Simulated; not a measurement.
How long does CCSD(T) take for C3H4BNS?

C3H4BNS (SMILES Bc1cncs1) has 10 atoms, and is taken here as neutral and with spin multiplicity 1. A run at the CCSD(T)/def2-SVP level (108 basis functions) finished in 20 s, on 2 threads of an AMD EPYC (Zen 3). Every run below took under a minute.

Neighbour distances include: C–S 1.73 to 1.75 Å, C–N 1.32 to 1.36 Å, C–C 1.40 Å, B–C 1.52 Å. Single points, run with an electronic-structure code. Hardware for each run: 2 threads of an AMD EPYC (Zen 3).

Method   Basis                       Energy (hartree)  Correlation energy (hartree)  Wall time  Notes
MP2      def2-TZVPP (253 functions)  −593.59547        −0.94316                      15 s       10 frozen orbitals
CCSD(T)  def2-SVP (108 functions)    −593.13095        −0.83855                      20 s       10 frozen orbitals

No ratio is drawn from the two times, since the runs differ in settings.

Another geometry was used too. Neighbour distances include: C–S 1.72 to 1.75 Å, C–N 1.29 to 1.34 Å, C–C 1.38 Å, B–C 1.52 Å. Single point, computed with an electronic-structure code. Settings: def2-SVP (108 functions); no search from other starts. r²SCAN-D4 took 3.9 s on 2 threads of an AMD EPYC (Zen 3). Result: energy −594.08344 hartree, HOMO–LUMO gap 3.91 eV.

The CCSD(T)/def2-SVP run was launched with:
    dft run input.yaml --threads 2 --pin off --max-ram 5220MiB --events-out events.jsonl --progress --plain --runs-dir runs

Times are wall-clock times, each measured once on a shared host, where other jobs can slow it. The times of the program are those of a development build of December 2026. Unless noted, its times include a search for a lower state from other starts. Results belong to these settings; their convergence is not shown here.
